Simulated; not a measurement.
# The cost of calculations on In6Sb5H18

In6Sb5H18 has 29 atoms, and is taken here with a charge of −1 and with spin multiplicity 1. A run at the RPA@PBE/def2-SVP level (376 basis functions) finished in 17 s, on one NVIDIA H100 GPU and 2 threads of an AMD EPYC 7R13 (Zen 3), building on an earlier run. Every run below took under a minute.

Neighbour distances: In–Sb 2.82 to 2.95 Å, Sb–H 1.72 to 1.73 Å, In–H 1.75 to 1.76 Å. Single points, run with an electronic-structure code. Each run used one NVIDIA H100 GPU and 2 threads of an AMD EPYC 7R13 (Zen 3).

| Method | Basis | Energy (hartree) | Correlation energy (hartree) | HOMO–LUMO gap (eV) | Wall time | Notes |
| --- | --- | --- | --- | --- | --- | --- |
| PBE-D4 | def2-SVP (376 functions) | −2353.02454 | – | 3.39 | 7.0 s | no search from other starts; core potential; started from an earlier run |
| r²SCAN-D4 | def2-TZVP (658 functions) | −2354.04033 | – | 3.72 | 20 s | no search from other starts; density fitting; core potential; started from an earlier run; also forces |
| HF | STO-3G (315 functions) | −65365.08719 | – | 12.95 | 10 s | no search from other starts |
| HSE06-D3(BJ)-ATM | def2-SVP (376 functions) | −2353.10352 | – | – | 42 s | core potential; also forces |
| PBE0-D4 | def2-SVP (376 functions) | −2353.11698 | – | 4.95 | 12 s | no search from other starts; core potential; started from an earlier run |
| ωB97M-V | def2-TZVP (658 functions) | −2352.56858 | – | 8.11 | 16 s | no search from other starts; density fitting; core potential; started from an earlier run |
| MP2 | def2-SVP (376 functions) | −2343.36590 | −1.22966 | – | 12 s | 44 frozen orbitals; no search from other starts; core potential; started from an earlier run |
| RPA@PBE | def2-SVP (376 functions) | −2344.19176 | −2.26398 | – | 17 s | 44 frozen orbitals; no search from other starts; core potential; started from an earlier run |

No ratio to PBE-D4/def2-SVP is drawn for the higher levels, because of different settings or a start from an earlier run.

The RPA@PBE/def2-SVP run was launched with `dft run in.yaml --threads 2 --pin off --events-out ev --progress --plain --max-ram 32768MiB --backend cuda --devices 0, --max-vram 18GiB`.

Times are wall-clock times, each measured once on a host shared with other jobs, which makes it rough. Other jobs may have used the GPU too. The times of the program are those of a development build of December 2026. Unless noted, its times include a search for a lower state from other starts. Results belong to these settings; their convergence is not shown here.
